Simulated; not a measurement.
How long does CCSD(T) take for C4H2F8?

C4H2F8 (SMILES FCC(F)(F)C(F)(F)C(F)(F)F) has 14 atoms, and is taken here as neutral and with spin multiplicity 1. A run at the CCSD(T)/def2-TZVPP level (400 basis functions) took 43 s, on one NVIDIA H100 GPU and 4 threads of an AMD EPYC 7R13 (Zen 3). Every run below took under a minute.

Neighbour distances: C–F 1.32 to 1.36 Å, C–C 1.52 to 1.55 Å, C–H 1.09 Å. Single points, computed with an electronic-structure code. Each one ran with one NVIDIA H100 GPU and 4 threads of an AMD EPYC 7R13 (Zen 3).

Method     Basis                       Energy (hartree)  Correlation energy (hartree)  HOMO–LUMO gap (eV)  Dipole (D)  Wall time  Notes
LDA        def2-TZVPP (400 functions)  −946.37540        –                             7.46                –           1.8 s
revPBE-D4  def2-TZVPP (400 functions)  −952.49858        –                             7.68                –           2.2 s
B97M-V     def2-TZVPP (400 functions)  −952.50551        –                             8.57                –           3.1 s
r²SCAN-D4  def2-TZVPP (400 functions)  −952.38770        –                             8.35                1.73        2.6 s      also forces
HSE06-D4   def2-TZVPP (400 functions)  −951.82546        –                             9.76                –           2.4 s
PBE0-D4    def2-TZVPP (400 functions)  −951.86535        –                             10.55               –           2.5 s
ωB97X-V    def2-TZVPP (400 functions)  −952.48704        –                             15.32               –           2.9 s
PBE-QIDH   def2-TZVPP (400 functions)  −951.73652        –                             –                   –           2.7 s      12 frozen orbitals
MP2        def2-QZVPP (744 functions)  −951.44134        −2.84581                      –                   –           6.0 s      12 frozen orbitals
RPA@PBE    def2-TZVPP (400 functions)  −952.31974        −3.91916                      –                   –           3.8 s      12 frozen orbitals
CCSD(T)    def2-TZVPP (400 functions)  −951.27049        −2.71514                      –                   –           43 s       12 frozen orbitals

No ratio to LDA/def2-TZVPP is drawn for the higher levels, because of different settings or a GPU on a shared host.

The CCSD(T)/def2-TZVPP run was launched with:
    dft run in.yaml --threads 4 --pin off --events-out ev --progress --plain --max-ram 46080MiB --backend cuda --devices 0, --max-vram 37GiB

Each time is the wall time of a single run on a host shared with other jobs, which makes it rough. Other jobs may have used the GPU too. The times of the program are those of a development build of December 2026. Unless noted, its times include a search for a lower state from other starts. The results hold for the settings shown, and need not be converged.
